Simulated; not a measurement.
# What PBE and CCSD(T) cost for CH3MgS

CH3MgS has 6 atoms, and is taken here with a charge of −1 and with spin multiplicity 1. A run at the CCSD(T)/def2-TZVPPD level (174 basis functions) needed 46 s, on 2 threads of an Arm Neoverse V2.

Neighbour distances: Mg–S 2.40 Å, Mg–C 2.00 Å, S–H 1.34 Å, C–H 1.10 Å. Single points, run with an electronic-structure code. Settings: def2-TZVPPD (174 functions). Each run used 2 threads of an Arm Neoverse V2.
- PBE-D4: 2.1 s; energy −637.86601 hartree
- r²SCAN-D4: 3.6 s; energy −638.13331 hartree
- B3LYP-D4: 2.6 s; energy −638.26473 hartree
- PBE0-D4: 2.5 s; energy −637.91568 hartree, HOMO–LUMO gap 2.39 eV
- ωB97M-V: 9.5 s; energy −638.14914 hartree
- CCSD(T) (7 frozen orbitals): 46 s; energy −637.39533 hartree, correlation energy −0.64550 hartree

With matching settings and hardware, r²SCAN-D4 took about 1.7 times as long as PBE-D4, ωB97M-V about 4.5 times and CCSD(T) about 22 times. The highest filled level lies above zero in at least one run, where the extra charge is then held only by the finite basis.

The CCSD(T) run was launched with `dft run in.yaml --threads 2 --pin off --events-out ev --progress --plain --max-ram 4352MiB`.

Each time is the wall time of a single run on a host shared with other jobs, which makes it rough. The times of the program are those of a development build of December 2026. Unless noted, its times include a search for a lower state from other starts. The results hold for the settings shown, and need not be converged.
